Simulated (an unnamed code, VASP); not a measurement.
# What PBE and HSE06 cost for Cs4Pb4I9Br3

The system is a periodic cell of composition Cs4Pb4I9Br3. A run at the HSE06 level (40 atoms, 1×1×1 k mesh) finished in 20 s in the unnamed code, on one NVIDIA H100 GPU and 11 threads of an AMD EPYC 7R13 (Zen 3).

Cell: 40 atoms, space group P1, edges of 12.132 Å, angles of 90°, 44.64 Å³ per atom. Single points with forces, populations and analysis of states, run with the unnamed code. Settings: a 1×1×1 k mesh; no spin polarisation.
- PBE (plane waves to 420 eV with PAW): 14 s on 11 threads of an AMD EPYC 7R13 (Zen 3); gap 1.62 eV, largest force 0.412 eV/Å
- r²SCAN (plane waves to 500 eV with PAW): 26 s on 11 threads of an AMD EPYC 7R13 (Zen 3); gap 1.97 eV, largest force 0.367 eV/Å
- HSE06 (plane waves to 420 eV with PAW; also fields on a grid): 20 s on one NVIDIA H100 GPU and 11 threads of an AMD EPYC 7R13 (Zen 3); gap 2.28 eV, largest force 0.372 eV/Å

No ratio to PBE is drawn for r²SCAN or HSE06, since the runs differ in hardware or settings. The gap is 0.66 eV wider with HSE06 than with PBE.

The cell is the same as above. Single points with forces and stress, run with VASP 6.6.1. Settings: a 1×1×1 k mesh; no spin polarisation.
- PBE (plane waves to 500 eV with PAW (Br, Cs_sv, I, Pb_d)): gap 1.61 eV, pressure 2.3 GPa, largest force 0.410 eV/Å
- r²SCAN (plane waves to 550 eV with PAW (Br, Cs_sv, I, Pb_d)): gap 1.98 eV, pressure 1.8 GPa, largest force 0.352 eV/Å
- HSE06 (plane waves to 400 eV with PAW (Br, Cs_sv, I, Pb_d); PRECFOCK = Fast): gap 2.29 eV, pressure 1.9 GPa, largest force 0.368 eV/Å

The HSE06 (unnamed code) run was launched with `dft run in.yaml --threads 11 --pin off --max-ram 102600MiB --runs-dir r --events-out ev --progress --plain --backend cuda --devices 0, --max-vram 75GiB`.

Times are wall-clock times, each measured once on a host shared with other jobs, which makes it rough. Other jobs may have used the GPU too. The times of the unnamed code are those of a development build of December 2026. Gaps are read on the k mesh, which can miss the band edges. The results hold for the settings shown, and need not be converged.
